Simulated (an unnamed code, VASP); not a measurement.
# Li5BO4 at 2 levels of theory: results, times and hardware

The system is a crystal of composition Li5BO4. A run at the r²SCAN level (20 atoms, 4×4×5 k mesh) needed 18 min in VASP, with 1 MPI rank on an Intel Xeon Platinum 8559C (Emerald Rapids).

Starting cell: 20 atoms, space group Pmmn, edges of 5.975, 6.091 and 4.575 Å, angles of 90°, 8.32 Å³ per atom. Relaxation of the atoms, run with the unnamed code. Further output: populations, fields on a grid and field gradients. Settings: plane waves to 420 eV with PAW; a 4×4×5 k mesh; no spin polarisation. PBE result: gap 5.25 eV.

Cell: 20 atoms, space group Pmmn, edges of 5.975, 6.091 and 4.575 Å, angles of 90°, 8.32 Å³ per atom. Single point with forces, stress and field gradients, computed with VASP 6.6.1. Settings: plane waves to 520 eV with PAW (B, Li_sv, O); a 4×4×5 k mesh; no spin polarisation. r²SCAN took 18 min with 1 MPI rank on an Intel Xeon Platinum 8559C (Emerald Rapids). Result: gap 5.93 eV, largest force 0.090 eV/Å.

The time of r²SCAN includes a first step with PBE, which took 3.2 min.

Each step of the r²SCAN run was launched with `mpirun -np 1 vasp_std > vasp.out`.

Each time is the wall time of a single run on a shared host, where other jobs can slow it. The unnamed code was a development build of December 2026. Gaps are read on the k mesh, which can miss the band edges. The results hold for the settings shown, and need not be converged.
